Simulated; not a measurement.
# MgB3H3O: results and run times by method

MgB3H3O has 8 atoms, and is taken here as neutral and with spin multiplicity 1. A run at the r²SCAN-D4/def2-SVP level (89 basis functions) took 3.3 s, on 1 thread of an Arm Neoverse V1. Every run below took under ten seconds.

Neighbour distances include: Mg–O 2.12 Å, Mg–B 2.14 to 2.48 Å, B–O 1.36 to 1.42 Å, B–B 1.56 to 1.63 Å. Single points, computed with an electronic-structure code. Each run used 1 thread of an Arm Neoverse V1.

| Method | Basis | Energy (hartree) | Wall time | Notes |
| --- | --- | --- | --- | --- |
| r²SCAN-D4 | def2-SVP (89 functions) | −351.31754 | 3.3 s | no search from other starts |
| HF | STO-3G (32 functions) | −345.77415 | 0.18 s |  |

No ratio is drawn from the two times, since the runs differ in settings.

The r²SCAN-D4/def2-SVP run was launched with `dft run input.yaml --threads 1 --pin off --max-ram 2610MiB --events-out events.jsonl --progress --plain --runs-dir runs`.

Times are wall-clock times, each measured once on a shared host, where other jobs can slow it. The times of the program are those of a development build of December 2026. Unless noted, its times include a search for a lower state from other starts. Results belong to these settings; their convergence is not shown here.
